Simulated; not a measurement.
The cost of calculations on C4H5

C4H5 (SMILES [CH]1C2CC12) has 9 atoms, and is taken here as neutral and with spin multiplicity 2. A run at the r²SCAN-D4/def2-SVP level (81 basis functions) needed 6.6 s, on 1 thread of an Intel Xeon at 2.5 GHz (Skylake/Cascade Lake). Every run below took under ten seconds.

Neighbour distances: C–C 1.46 to 1.54 Å, C–H 1.07 to 1.09 Å. Single points, run with an electronic-structure code. Settings: unrestricted. Each one ran with 1 thread of an Intel Xeon at 2.5 GHz (Skylake/Cascade Lake).

Method     Basis                    Energy (hartree)  Wall time  Notes
r²SCAN-D4  def2-SVP (81 functions)  −155.06591        6.6 s      no search from other starts
HF         STO-3G (25 functions)    −152.34476        0.69 s

No cost ratio is given, since the runs differ in settings.

The r²SCAN-D4/def2-SVP run was launched with:
    dft run input.yaml --threads 1 --pin off --max-ram 2610MiB --events-out events.jsonl --progress --plain --runs-dir runs

Each time is the wall time of a single run on a host shared with other jobs, which makes it rough. The program was a development build of December 2026, and later builds may differ in speed. Unless noted, its times include a search for a lower state from other starts. Results belong to these settings; their convergence is not shown here.
